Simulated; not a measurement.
# The cost of calculations on ZrHg3

The system is a crystal of composition ZrHg3. A relaxation of cell and atoms at the r²SCAN level (4 atoms, 10×10×10 k mesh) took 1.8 min, on 1 thread of an Arm Neoverse V2. Every run below took under five minutes.

Starting cell: 4 atoms, space group Pm-3m, edges of 4.365 Å, angles of 90°, 20.79 Å³ per atom. Relaxations of cell and atoms, computed with an electronic-structure code. Settings: a 10×10×10 k mesh; no spin polarisation.

| Method | Basis | Relaxed volume (Å³/atom) | Gap (eV) | Wall time | Hardware | Notes |
| --- | --- | --- | --- | --- | --- | --- |
| PBE | PAW, 420 eV | 21.99 | none | 20 s | 4 threads, Arm Neoverse V2 | also fields on a grid |
| PBEsol | PAW, 420 eV | 20.74 | none | 42 s | 1 thread, Arm Neoverse V1 |  |
| r²SCAN | PAW, 500 eV | 21.43 | none | 1.8 min | 1 thread, Arm Neoverse V2 |  |

No ratio to PBE is drawn for r²SCAN, since the runs differ in hardware and settings.

The r²SCAN run was launched with `dft run input.yaml --threads 1 --pin off --max-ram 3072MiB --backend cpu --events-out ev --progress --plain --runs-dir out`.

Each time is the wall time of a single run on a shared host, where other jobs can slow it. The times of the program are those of a development build of December 2026. The results hold for the settings shown, and need not be converged.
